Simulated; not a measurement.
# How long does r²SCAN take for AlSbN2?

The system is a crystal of composition AlSbN2. A relaxation of cell and atoms at the r²SCAN level (4 atoms, 12×12×8 k mesh) needed 82 s, on 1 thread of an Arm Neoverse V2. Every run below took under five minutes.

Starting cell: 4 atoms, space group P-4m2, edges of 3.291, 3.291 and 5.157 Å, angles of 90°, 13.96 Å³ per atom. Relaxation of cell and atoms, run with an electronic-structure code. Settings: plane waves to 500 eV with PAW; a 12×12×8 k mesh; no spin polarisation. r²SCAN took 82 s on 1 thread of an Arm Neoverse V2. Result: relaxed volume 13.97 Å³/atom, no gap.

Starting cell: 4 atoms, space group P-4m2, edges of 3.278, 3.278 and 5.072 Å, angles of 90°, 13.62 Å³ per atom. Relaxation of cell and atoms, run with an electronic-structure code. Settings: plane waves to 420 eV with PAW; a 12×12×8 k mesh; no spin polarisation. LDA took 54 s on 1 thread of a virtual AMD Turin (Zen 5). Result: relaxed volume 13.61 Å³/atom, no gap.

The r²SCAN run was launched with `dft run input.yaml --threads 1 --pin off --max-ram 2560MiB --backend cpu --events-out ev --progress --plain --runs-dir out`.

Times are wall-clock times, each measured once on a shared host, where other jobs can slow it. The times of the program are those of a development build of December 2026. The results hold for the settings shown, and need not be converged.
